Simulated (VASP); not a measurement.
# Timings for LaRh3Ga: PBE and r²SCAN

The system is a crystal of composition LaRh3Ga. A run at the r²SCAN level (5 atoms, 8×8×8 k mesh) finished in 7.4 min in VASP, with 1 MPI rank on an AMD EPYC (Zen 5). Every run below took under ten minutes.

Cell: 5 atoms, space group Pm-3m, edges of 4.565 Å, angles of 90°, 19.02 Å³ per atom. Single point, run with VASP 6.6.1. Settings: plane waves to 550 eV with PAW (Ga_d, La, Rh_pv); an 8×8×8 k mesh; no spin polarisation. r²SCAN took 7.4 min with 1 MPI rank on an AMD EPYC (Zen 5). Result: no gap, pressure 2.7 GPa.

The time of r²SCAN includes a first step with PBE, which took 99 s.

Another cell: 5 atoms, space group Pm-3m, edges of 4.439 Å, angles of 90°, 17.50 Å³ per atom. Single point, run with VASP 6.6.1. Settings: plane waves to 520 eV with PAW (Ga_d, La, Rh_pv); an 8×8×8 k mesh; no spin polarisation. PBE took 2.0 min with 1 MPI rank on an Intel Xeon Platinum 8259CL (Cascade Lake). Result: no gap, pressure 20.3 GPa.

Each step of the r²SCAN run was launched with `mpirun -np 1 vasp_std > vasp.out`.

Each time is the wall time of a single run on a shared host, where other jobs can slow it. Results belong to these settings; their convergence is not shown here.
